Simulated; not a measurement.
# Al36GeN34 at 3 levels of theory: results, times and hardware

The system is a supercell of composition Al36GeN34 with a charge of +1 per cell. A run at the HSE06 level (71 atoms, 1×1×1 shifted k mesh) needed 3.9 min, on 8 threads of an Arm Neoverse V2, building on an earlier run.

Cell: 71 atoms, edges of 9.389, 9.389 and 10.035 Å, angles of 90°, 90° and 120°, 10.79 Å³ per atom. Single points with forces, computed with an electronic-structure code. Settings: spin-polarised; total moment held. Hardware for each run: 8 threads of an Arm Neoverse V2.
- PBE (plane waves to 420 eV with PAW (an earlier set); 2×2×2 shifted mesh; started from an earlier run; also populations, field gradients and analysis of states): 62 s; gap 0.24 eV, largest force 0.122 eV/Å, net moment 1.00 μB
- r²SCAN (plane waves to 500 eV with PAW (an earlier set); 1×1×1 shifted mesh): 34 s; gap 0.91 eV, largest force 0.256 eV/Å, net moment 1.00 μB
- HSE06 (plane waves to 420 eV with PAW (an earlier set); 1×1×1 shifted mesh; started from an earlier run; also populations, field gradients and analysis of states): 3.9 min; gap 1.45 eV, largest force 0.317 eV/Å, net moment 1.00 μB

No ratio to PBE is drawn for r²SCAN or HSE06, since the runs differ in settings.

The HSE06 run was launched with `dft run input.yaml --threads 8 --pin off --max-ram 19783MiB --backend cpu --events-out ev --progress --plain --runs-dir out`.

Times are wall-clock times, each measured once on a shared host, where other jobs can slow it. The program was a development build of December 2026, and later builds may differ in speed. With spin, its times can include a search for a lower state. Gaps lie between the cell's highest filled and lowest empty level on the k mesh. The 1×1×1 mesh is coarse, and a denser one would cost more. The results hold for the settings shown, and need not be converged.
